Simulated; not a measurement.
# What PBE and CCSD(T) cost for SiPO

SiPO has 3 atoms, and is taken here with a charge of +1 and with spin multiplicity 1. A run at the CCSD(T)/def2-QZVPP level (197 basis functions) needed 38 s, on 1 thread of an Arm Neoverse V2. Every run below took under a minute.

Neighbour distances: P–O 1.62 Å, Si–O 1.63 Å. Single points, run with an electronic-structure code.

| Method | Basis | Energy (hartree) | Correlation energy (hartree) | Wall time | Hardware | Notes |
| --- | --- | --- | --- | --- | --- | --- |
| PBE | cc-pVDZ (50 functions) | −705.35613 | – | 12 s | 1 thread, Arm Neoverse V1 | unrestricted |
| revPBE | cc-pVDZ (50 functions) | −705.59070 | – | 11 s | 1 thread, Arm Neoverse V1 | unrestricted |
| B97M-V | cc-pVDZ (50 functions) | −705.54207 | – | 45 s | 1 thread, Arm Neoverse V1 | unrestricted |
| r²SCAN | cc-pVDZ (50 functions) | −705.63993 | – | 28 s | 1 thread, Arm Neoverse V1 | unrestricted |
| HF | cc-pVDZ (50 functions) | −704.24856 | – | 1.7 s | 1 thread, Arm Neoverse V1 | unrestricted |
| B3LYP | cc-pVDZ (50 functions) | −705.77025 | – | 7.0 s | 1 thread, Arm Neoverse V1 | unrestricted |
| PBE0 | cc-pVDZ (50 functions) | −705.39780 | – | 7.0 s | 1 thread, Arm Neoverse V1 | unrestricted |
| ωB97M-V | cc-pVDZ (50 functions) | −705.68235 | – | 18 s | 1 thread, Arm Neoverse V1 | unrestricted |
| B2PLYP | cc-pVDZ (50 functions) | −705.42232 | – | 9.0 s | 1 thread, Arm Neoverse V1 | 11 frozen orbitals; unrestricted |
| MP2 | 6-31G* (53 functions) | −704.52246 | −0.30762 | 3.6 s | 1 thread, Arm Neoverse V1 | 11 frozen orbitals; unrestricted; also forces |
| RPA@PBE | cc-pVDZ (50 functions) | −704.75295 | −0.55063 | 14 s | 1 thread, Arm Neoverse V1 | 11 frozen orbitals; unrestricted |
| CCSD(T) | cc-pVDZ (50 functions) | −704.58039 | −0.38519 | 1.7 s | 1 thread, Arm Neoverse V1 | 11 frozen orbitals |
| CCSD(T) | def2-QZVPP (197 functions) | −704.77865 | −0.50404 | 38 s | 1 thread, Arm Neoverse V2 | 11 frozen orbitals |
| CCSDT(Q) | cc-pVDZ (50 functions) | −704.59079 | −0.39558 | 17 s | 1 thread, Arm Neoverse V1 | 11 frozen orbitals |

At the same numerical settings on the same kind of machine, CCSDT(Q)/cc-pVDZ took about 10 times as long as CCSD(T)/cc-pVDZ. ⟨S²⟩ of the unrestricted determinant reaches 1.03, against 0.00 for a pure spin state. CCSDT(Q)/cc-pVDZ lies 10.40 millihartree below CCSD(T)/cc-pVDZ. The T1 diagnostic reaches 0.048, so coupled cluster is less dependable here than usual.

The CCSD(T)/def2-QZVPP run was launched with `dft run in.yaml --threads 1 --pin off --events-out ev --progress --plain --max-ram 2393MiB`.

Each time is the wall time of a single run on a shared host, where other jobs can slow it. The times of the program are those of a development build of December 2026. Unless noted, its times include a search for a lower state from other starts. The results hold for the settings shown, and need not be converged.
